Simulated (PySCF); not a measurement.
# How long does PBE0 take for C5H12Se?

C5H12Se (SMILES C[Se]CC(C)C) has 18 atoms, and is taken here as neutral and with spin multiplicity 1. A TDDFT calculation at the PBE0/def2-SVPD level (237 basis functions) took 64 s in PySCF, on 1 thread of an Arm Neoverse N1. Every run below took under five minutes.

Neighbour distances: C–Se 1.95 to 1.98 Å, C–C 1.52 to 1.53 Å, C–H 1.09 to 1.10 Å. TDDFT calculations with polarisability, computed with PySCF 2.14.0 (with in-house routines). Settings: density fitting. Each run used 1 thread of an Arm Neoverse N1.

| Method | Basis | Lowest singlet excitation (eV) | HOMO–LUMO gap (eV) | Wall time | Notes |
| --- | --- | --- | --- | --- | --- |
| B97-D | cc-pVDZ (157 functions) | 4.63 | 4.43 | 46 s | 6 singlets |
| PBE0 | def2-SVPD (237 functions) | 4.62 | 6.09 | 64 s | 6 singlets and 2 triplets |

No ratio is drawn from the two times, since the runs differ in settings.

Each time is the wall time of a single run on a host shared with other jobs, which makes it rough. The results hold for the settings shown, and need not be converged.
